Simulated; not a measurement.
# Timings for TiNH4SCl3: BLYP and B3LYP

TiNH4SCl3 has 10 atoms, and is taken here as neutral and with spin multiplicity 1. A geometry optimisation at the B3LYP/def2-SVP level (137 basis functions) finished in 79 s, on 4 threads of an Intel Xeon at 2.6 GHz (Ice Lake). Every run below took under five minutes.

Neighbour distances at the start: Ti–Cl 2.18 to 2.33 Å, Ti–N 1.83 Å, S–H 1.35 to 1.38 Å, N–H 1.02 Å. No bond of normal length joins TiNH2Cl3 and H2S, which come within 2.57 Å. Geometry optimisation, run with an electronic-structure code. Settings: def2-SVP (137 functions). B3LYP took 79 s on 4 threads of an Intel Xeon at 2.6 GHz (Ice Lake). Result: energy −2685.02762 hartree, dipole 3.11 D.

Neighbour distances at the start: Ti–Cl 2.20 to 2.22 Å, Ti–N 2.00 Å, S–H 1.36 to 1.39 Å, N–H 1.03 Å. No bond of normal length joins TiNH2Cl3 and H2S, which come within 2.26 Å. Geometry optimisation, run with an electronic-structure code. Settings: def2-SVP (137 functions). BLYP took 77 s on 4 threads of an Arm Neoverse V1. Result: energy −2684.95026 hartree, dipole 2.51 D.

The B3LYP run was launched with `dft run input.yaml --threads 4 --pin off --max-ram 5120MiB --backend cpu --events-out ev --progress --plain --runs-dir out`.

Each time is the wall time of a single run on a host shared with other jobs, which makes it rough. The program was a development build of December 2026, and later builds may differ in speed. Unless noted, its times include a search for a lower state from other starts. Results belong to these settings; their convergence is not shown here.
